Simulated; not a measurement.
# Timings for GaBSiHO: HF and r²SCAN

GaBSiHO has 5 atoms, and is taken here with a charge of +1 and with spin multiplicity 1. A run at the r²SCAN-D4/def2-SVP level (83 basis functions) finished in 4.2 s, on 1 thread of an AMD EPYC (Zen 3). Every run below took under ten seconds.

Neighbour distances: Ga–Si 2.86 Å, Si–O 1.62 Å, B–O 1.28 Å, B–H 1.16 Å. Single points, computed with an electronic-structure code. Hardware for each run: 1 thread of an AMD EPYC (Zen 3).

| Method | Basis | Energy (hartree) | HOMO–LUMO gap (eV) | Wall time | Notes |
| --- | --- | --- | --- | --- | --- |
| r²SCAN-D4 | def2-SVP (83 functions) | −2314.22710 | 1.38 | 4.2 s | no search from other starts |
| HF | STO-3G (38 functions) | −2285.03360 | – | 4.5 s |  |

No cost ratio is given, since the runs differ in settings.

The r²SCAN-D4/def2-SVP run was launched with `dft run input.yaml --threads 1 --pin off --max-ram 2610MiB --events-out events.jsonl --progress --plain --runs-dir runs`.

Times are wall-clock times, each measured once on a shared host, where other jobs can slow it. The program was a development build of December 2026, and later builds may differ in speed. Unless noted, its times include a search for a lower state from other starts. Results belong to these settings; their convergence is not shown here.
